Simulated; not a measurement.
How long does r²SCAN take for C2H6AlLi?

C2H6AlLi has 10 atoms, and is taken here as neutral and with spin multiplicity 1. A run at the r²SCAN-D4/def2-SVP level (85 basis functions) took 1.4 s, on 2 threads of an Arm Neoverse V2. Every run below took under ten seconds.

Neighbour distances include: Li–Al 2.59 Å, C–C 1.33 Å, Al–H 1.63 Å, C–H 1.08 Å. No bond of normal length joins C2H4 and LiAlH2, which come within 2.56 Å. Single points, run with an electronic-structure code. Each run used 2 threads of an Arm Neoverse V2.

Method     Basis                    Energy (hartree)  Wall time  Notes
r²SCAN-D4  def2-SVP (85 functions)  −329.40714        1.4 s      no search from other starts
HF         STO-3G (30 functions)    −324.52580        0.10 s

No ratio is drawn from the two times, since the runs differ in settings.

The r²SCAN-D4/def2-SVP run was launched with:
    dft run input.yaml --threads 2 --pin off --max-ram 4350MiB --events-out events.jsonl --progress --plain --runs-dir runs

Times are wall-clock times, each measured once on a shared host, where other jobs can slow it. The times of the program are those of a development build of December 2026. Unless noted, its times include a search for a lower state from other starts. Results belong to these settings; their convergence is not shown here.
